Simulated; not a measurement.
# The cost of calculations on C2H10AlBGe

C2H10AlBGe (SMILES B[CH2][Al]([CH3])[GeH3]) has 15 atoms, and is taken here as neutral and with spin multiplicity 1. A run at the CCSD(T)/def2-SVP level (142 basis functions) needed 53 s, on 2 threads of an AMD EPYC 7R43 (Zen 3).

Neighbour distances include: Al–Ge 2.48 Å, Al–C 1.96 to 2.00 Å, B–C 1.52 Å, Ge–H 1.55 Å. Single points, run with an electronic-structure code. Each run used 2 threads of an AMD EPYC 7R43 (Zen 3).
- MP2 (def2-TZVPP, 323 functions; 17 frozen orbitals): 20 s; energy −2424.37410 hartree, correlation energy −0.80275 hartree
- CCSD(T) (def2-SVP, 142 functions; 17 frozen orbitals): 53 s; energy −2423.87052 hartree, correlation energy −0.76259 hartree

No cost ratio is given, since the runs differ in settings.

Another geometry was used too. Neighbour distances include: Al–Ge 2.44 Å, Al–C 1.98 to 2.02 Å, B–C 1.53 Å, Ge–H 1.51 to 1.52 Å. Single point, run with an electronic-structure code. Settings: def2-SVP (142 functions); no search from other starts. r²SCAN-D4 took 5.4 s on 2 threads of an AMD EPYC 7R43 (Zen 3). Result: energy −2425.98080 hartree, HOMO–LUMO gap 3.97 eV.

The CCSD(T)/def2-SVP run was launched with `dft run input.yaml --threads 2 --pin off --max-ram 5220MiB --events-out events.jsonl --progress --plain --runs-dir runs`.

Each time is the wall time of a single run on a host shared with other jobs, which makes it rough. The times of the program are those of a development build of December 2026. Unless noted, its times include a search for a lower state from other starts. The results hold for the settings shown, and need not be converged.
